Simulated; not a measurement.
How long does CCSD(T) take for CH5BSi2?

CH5BSi2 has 9 atoms, and is taken here as neutral and with spin multiplicity 1. A run at the CCSD(T)/def2-TZVPP level (216 basis functions) finished in 52 s, on 2 threads of an Arm Neoverse V2. Every run below took under a minute.

Neighbour distances include: Si–Si 2.39 Å, Si–C 1.88 Å, B–Si 1.91 to 2.16 Å, B–C 1.38 Å. Single points, computed with an electronic-structure code. Settings: def2-TZVPP (216 functions). Each run used 2 threads of an Arm Neoverse V2.

Method     Energy (hartree)  Correlation energy (hartree)  HOMO–LUMO gap (eV)  Wall time  Notes
PBE-D4     −644.52774        –                             –                   2.4 s
r²SCAN-D4  −644.82537        –                             –                   5.5 s
B3LYP-D4   −644.97554        –                             –                   3.0 s
PBE0-D4    −644.59371        –                             5.91                3.2 s
ωB97M-V    −644.83466        –                             –                   10 s
CCSD(T)    −643.86031        −0.57258                      –                   52 s       12 frozen orbitals

At the same numerical settings on the same kind of machine, r²SCAN-D4 took about 2.3 times as long as PBE-D4, ωB97M-V about 4.2 times and CCSD(T) about 22 times.

The CCSD(T) run was launched with:
    dft run in.yaml --threads 2 --pin off --events-out ev --progress --plain --max-ram 4352MiB

Times are wall-clock times, each measured once on a shared host, where other jobs can slow it. The program was a development build of December 2026, and later builds may differ in speed. Unless noted, its times include a search for a lower state from other starts. Results belong to these settings; their convergence is not shown here.
